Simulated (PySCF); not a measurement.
# How long does PBE0 take for C4H4NO2?

C4H4NO2 (SMILES N#CCCC(=O)[O-]) has 11 atoms, and is taken here with a charge of −1 and with spin multiplicity 1. An NMR calculation at the PBE0/pcSseg-1 level (139 basis functions) needed 11 s in PySCF, on 1 thread of an Arm Neoverse V1. Every run below took under a minute.

Neighbour distances: C–O 1.23 to 1.24 Å, C–N 1.15 Å, C–C 1.43 to 1.61 Å, C–H 1.09 to 1.10 Å. NMR calculations, computed with PySCF 2.14.0 (with in-house routines). Settings: pcSseg-1 (139 functions); density fitting. Each run used 1 thread of an Arm Neoverse V1.
- PBE0 (also field gradients): 11 s; mean C shielding 98.1 ppm, mean H shielding 29.49 ppm, HOMO–LUMO gap 6.25 eV
- WP04: 7.6 s; mean C shielding 86.0 ppm, mean H shielding 29.76 ppm, HOMO–LUMO gap 5.12 eV

No ratio is drawn from the two times, since the runs differ in settings.

Each time is the wall time of a single run on a shared host, where other jobs can slow it. Results belong to these settings; their convergence is not shown here.
